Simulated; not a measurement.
# CH4BrClSi: results and run times by method

CH4BrClSi (SMILES ClC[SiH2]Br) has 8 atoms, and is taken here as neutral and with spin multiplicity 1. A run at the CCSD(T)/def2-TZVPP level (219 basis functions) took 99 s, on 4 threads of an Arm Neoverse V1. Every run below took under five minutes.

Neighbour distances include: Si–Br 2.21 Å, C–Cl 1.78 Å, Si–C 1.88 Å, Si–H 1.48 Å. Single points, run with an electronic-structure code. Each one ran with 4 threads of an Arm Neoverse V1.

| Method | Basis | Energy (hartree) | Correlation energy (hartree) | HOMO–LUMO gap (eV) | Dipole (D) | Wall time | Notes |
| --- | --- | --- | --- | --- | --- | --- | --- |
| PBE-D4 | def2-TZVPP (219 functions) | −3363.66983 | – | 5.68 | 2.07 | 2.1 s | also forces |
| r²SCAN-D4 | def2-TZVPP (219 functions) | −3364.35192 | – | 6.31 | 2.20 | 4.4 s | also forces |
| PBE0-D4 | def2-TZVPP (219 functions) | −3363.83344 | – | 7.94 | – | 3.2 s |  |
| ωB97M-V | def2-TZVPP (219 functions) | −3364.23491 | – | 12.00 | 2.22 | 11 s | also forces |
| ωB97X-V | def2-TZVPP (219 functions) | −3364.08839 | – | 12.42 | – | 7.5 s |  |
| B2PLYP | def2-TZVPP (219 functions) | −3363.77369 | – | – | – | 4.5 s | 20 frozen orbitals |
| MP2 | def2-QZVPP (406 functions) | −3362.32848 | −1.11971 | – | – | 17 s | 20 frozen orbitals |
| CCSD(T) | def2-TZVPP (219 functions) | −3361.97340 | −0.83770 | – | – | 99 s | 20 frozen orbitals |

With matching settings and hardware, r²SCAN-D4/def2-TZVPP took about 2.1 times as long as PBE-D4/def2-TZVPP, and ωB97M-V/def2-TZVPP about 5.2 times. No ratio to PBE-D4/def2-TZVPP is drawn for the other higher levels, since the runs differ in settings.

The CCSD(T)/def2-TZVPP run was launched with `dft run in.yaml --threads 4 --pin off --events-out ev --progress --plain --max-ram 10444MiB`.

Each time is the wall time of a single run on a shared host, where other jobs can slow it. The program was a development build of December 2026, and later builds may differ in speed. Unless noted, its times include a search for a lower state from other starts. The results hold for the settings shown, and need not be converged.
